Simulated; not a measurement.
# The cost of calculations on Al2H2Br2Cl2

Al2H2Br2Cl2 has 8 atoms, and is taken here as neutral and with spin multiplicity 1. A run at the CCSD(T)/def2-SVP level (146 basis functions) finished in 39 s, on 2 threads of an Arm Neoverse V2. Every run below took under a minute.

Neighbour distances: Al–Br 2.24 to 2.46 Å, Al–Cl 2.09 to 2.10 Å, Al–Al 2.84 Å, Al–H 1.57 to 1.73 Å. Single points, computed with an electronic-structure code. Each one ran with 2 threads of an Arm Neoverse V2.

| Method | Basis | Energy (hartree) | Correlation energy (hartree) | Wall time | Notes |
| --- | --- | --- | --- | --- | --- |
| MP2 | def2-TZVPP (292 functions) | −6550.27970 | −1.08768 | 16 s | 38 frozen orbitals |
| CCSD(T) | def2-SVP (146 functions) | −6548.99264 | −0.91615 | 39 s | 38 frozen orbitals |

No ratio is drawn from the two times, since the runs differ in settings.

Another geometry was used too. Neighbour distances: Al–Br 2.24 to 2.47 Å, Al–Cl 2.01 Å, Al–Al 2.83 Å, Al–H 1.52 to 1.87 Å. Single point, run with an electronic-structure code. Settings: def2-SVP (146 functions); no search from other starts. r²SCAN-D4 took 5.1 s on 2 threads of an Arm Neoverse V2. Result: energy −6553.88344 hartree, HOMO–LUMO gap 6.12 eV.

The CCSD(T)/def2-SVP run was launched with `dft run input.yaml --threads 2 --pin off --max-ram 6090MiB --events-out events.jsonl --progress --plain --runs-dir runs`.

Each time is the wall time of a single run on a host shared with other jobs, which makes it rough. The program was a development build of December 2026, and later builds may differ in speed. Unless noted, its times include a search for a lower state from other starts. The results hold for the settings shown, and need not be converged.
